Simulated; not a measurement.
# What r²SCAN and CCSD(T) cost for PN2H

PN2H (SMILES N1=NP1) has 4 atoms, and is taken here as neutral and with spin multiplicity 1. A run at the CCSD(T)/def2-TZVPP level (118 basis functions) needed 4.8 s, on 1 thread of an Intel Xeon 6975P-C (Granite Rapids).

Neighbour distances: P–N 1.91 Å, N–N 1.19 Å, P–H 1.43 Å. Single points, computed with an electronic-structure code. Each one ran with 1 thread of an Intel Xeon 6975P-C (Granite Rapids).
- PBE0 (def2-TZVPD, 126 functions; also forces): 1.4 s; energy −451.18651 hartree, HOMO–LUMO gap 5.27 eV, dipole 1.00 D
- CCSD(T) (def2-TZVPP, 118 functions; 7 frozen orbitals): 4.8 s; energy −450.77965 hartree, correlation energy −0.59012 hartree

No cost ratio is given, since the runs differ in settings.

Another geometry was used too. Neighbour distances: P–N 1.76 Å, N–N 1.21 Å, P–H 1.42 Å. Single point, computed with an electronic-structure code. Settings: def2-SVP (51 functions); no search from other starts. r²SCAN-D4 took 0.46 s on 1 thread of an Intel Xeon 6975P-C (Granite Rapids). Result: energy −451.09606 hartree.

The CCSD(T)/def2-TZVPP run was launched with `dft run input.yaml --threads 1 --pin off --max-ram 2610MiB --events-out events.jsonl --progress --plain --runs-dir runs`.

Times are wall-clock times, each measured once on a host shared with other jobs, which makes it rough. The times of the program are those of a development build of December 2026. Unless noted, its times include a search for a lower state from other starts. The results hold for the settings shown, and need not be converged.
